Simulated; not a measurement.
# Tl2S: results and run times by method

The system is a crystal of composition Tl2S. A relaxation of cell and atoms at the r²SCAN level (3 atoms, 10×10×10 k mesh) needed 30 s, on 1 thread of a virtual AMD Turin (Zen 5). Every run below took under a minute.

Starting cell: 3 atoms, space group Fm-3m, edges of 5.050 Å, angles of 60°, 30.35 Å³ per atom. Relaxations of cell and atoms, computed with an electronic-structure code. Settings: a 10×10×10 k mesh; no spin polarisation.

| Method | Basis | Relaxed volume (Å³/atom) | Gap (eV) | Wall time | Hardware | Notes |
| --- | --- | --- | --- | --- | --- | --- |
| PBE | PAW, 420 eV | 33.41 | none | 27 s | 1 thread, Arm Neoverse V1 | also fields on a grid |
| r²SCAN | PAW, 500 eV | 32.45 | 0.06 | 30 s | 1 thread, virtual AMD Turin (Zen 5) |  |

No cost ratio is given, since the runs differ in hardware and settings.

The r²SCAN run was launched with `dft run input.yaml --threads 1 --pin off --max-ram 3072MiB --backend cpu --events-out ev --progress --plain --runs-dir out`.

Times are wall-clock times, each measured once on a shared host, where other jobs can slow it. The program was a development build of December 2026, and later builds may differ in speed. Gaps are read on the k mesh, which can miss the band edges. Results belong to these settings; their convergence is not shown here.
